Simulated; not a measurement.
# How long does r²SCAN take for CaEuHg2?

The system is a crystal of composition CaEuHg2. A relaxation of cell and atoms at the r²SCAN level (4 atoms, 10×10×10 k mesh) took 88 s, on 1 thread of an AMD EPYC 9R45 (Zen 5). Every run below took under five minutes.

Starting cell: 4 atoms, space group Fm-3m, edges of 5.404 Å, angles of 60°, 27.90 Å³ per atom. Relaxations of cell and atoms, computed with an electronic-structure code. Further output: populations. Settings: a 10×10×10 k mesh; spin-polarised.
- PBE (plane waves to 420 eV with PAW): 1.9 min on 1 thread of an Arm Neoverse V1; relaxed volume 28.46 Å³/atom, no gap, net moment 7.07 μB
- r²SCAN (plane waves to 500 eV with PAW): 88 s on 1 thread of an AMD EPYC 9R45 (Zen 5); relaxed volume 27.68 Å³/atom, no gap, net moment 7.13 μB

No cost ratio is given, since the runs differ in hardware and settings.

The r²SCAN run was launched with `dft run input.yaml --threads 1 --pin off --max-ram 2560MiB --backend cpu --events-out ev --progress --plain --runs-dir out`.

Times are wall-clock times, each measured once on a shared host, where other jobs can slow it. The program was a development build of December 2026, and later builds may differ in speed. With spin, its times can include a search for a lower state. Some runs may not have reached the lowest state. Results belong to these settings; their convergence is not shown here.
